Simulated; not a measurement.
# The cost of calculations on C5H9N

C5H9N (SMILES C=C(C)C=CN) has 15 atoms, and is taken here as neutral and with spin multiplicity 1. A run at the CCSD(T)/def2-SVP level (129 basis functions) took 11 s, on 2 threads of an Intel Xeon 6975P-C (Granite Rapids). Every run below took under a minute.

Neighbour distances: C–N 1.38 Å, C–C 1.36 to 1.51 Å, N–H 1.02 Å, C–H 1.10 to 1.11 Å. Single points, run with an electronic-structure code. Hardware for each run: 2 threads of an Intel Xeon 6975P-C (Granite Rapids).
- MP2 (def2-TZVPP, 312 functions; 6 frozen orbitals): 6.9 s; energy −250.12387 hartree, correlation energy −1.04015 hartree
- CCSD(T) (def2-SVP, 129 functions; 6 frozen orbitals): 11 s; energy −249.75339 hartree, correlation energy −0.94611 hartree

No ratio is drawn from the two times, since the runs differ in settings.

Another geometry was used too. Neighbour distances: C–N 1.38 Å, C–C 1.34 to 1.50 Å, N–H 1.01 Å, C–H 1.08 to 1.09 Å. Single point, computed with an electronic-structure code. Settings: def2-SVP (129 functions); no search from other starts. r²SCAN-D4 took 1.5 s on 2 threads of an Intel Xeon 6975P-C (Granite Rapids). Result: energy −250.32658 hartree, HOMO–LUMO gap 3.88 eV.

The CCSD(T)/def2-SVP run was launched with `dft run input.yaml --threads 2 --pin off --max-ram 5220MiB --events-out events.jsonl --progress --plain --runs-dir runs`.

Each time is the wall time of a single run on a shared host, where other jobs can slow it. The times of the program are those of a development build of December 2026. Unless noted, its times include a search for a lower state from other starts. The results hold for the settings shown, and need not be converged.
